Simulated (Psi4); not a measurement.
GePH4 at 2 levels of theory: results, times and hardware

GePH4 has 6 atoms, and is taken here with a charge of +1 and with spin multiplicity 1. A run at the MP2/aug-cc-pVDZ level (99 basis functions) finished in 23 s in Psi4, on 1 thread of an Intel Xeon Platinum 8488C (Sapphire Rapids). Every run below took under a minute.

Neighbour distances: Ge–P 2.31 Å, Ge–H 1.56 to 1.57 Å, P–H 1.39 Å. Single points, run with Psi4 1.11. Settings: aug-cc-pVDZ (99 functions). Each one ran with 1 thread of an Intel Xeon Platinum 8488C (Sapphire Rapids).

Method  Energy (hartree)  Correlation energy (hartree)  HOMO–LUMO gap (eV)  Wall time  Notes
HF      −2418.06243       –                             8.88                53 s       also forces
MP2     −2418.30283       −0.24040                      –                   23 s       14 frozen orbitals

No ratio is drawn from the two times, since the runs differ in settings.

The MP2 run was launched with:
    python job.py

Times are wall-clock times, each measured once on a shared host, where other jobs can slow it. The results hold for the settings shown, and need not be converged.
